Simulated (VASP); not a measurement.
# UBr3: results and run times by method

The system is a crystal of composition UBr3. A run at the r²SCAN level (4 atoms, 6×6×6 k mesh) took 2.3 h in VASP, with 1 MPI rank on an Intel Xeon Platinum 8375C (Ice Lake).

Cell: 4 atoms, space group Pm-3m, edges of 5.796 Å, angles of 90°, 48.69 Å³ per atom. Single points with populations, run with VASP 6.6.1. Settings: a 6×6×6 k mesh; spin-polarised.
- LDA (plane waves to 500 eV with PAW (Br, U)): 2.7 min with 1 MPI rank on an AMD EPYC 7R13 (Zen 3); no gap, pressure −2.8 GPa, net moment 3.00 μB
- PBE (plane waves to 500 eV with PAW (Br, U)): 6.1 min with 1 MPI rank on an AMD EPYC 7R13 (Zen 3); no gap, pressure −0.6 GPa, net moment 3.00 μB
- r²SCAN (plane waves to 800 eV with PAW (Br, U)): 2.3 h with 1 MPI rank on an Intel Xeon Platinum 8375C (Ice Lake); gap 1.18 eV, pressure 0.0 GPa, net moment 3.00 μB

No ratio to PBE is drawn for r²SCAN, since the runs differ in hardware and settings. The time of r²SCAN includes a first step with PBE, which took 12 min. A busy host probably lengthened the run of PBE.

Each step of the r²SCAN run was launched with `mpirun -np 1 vasp_std > vasp.out`.

Each time is the wall time of a single run on a shared host, where other jobs can slow it. Gaps are read on the k mesh, which can miss the band edges. Some runs may not have reached the lowest state. The results hold for the settings shown, and need not be converged.
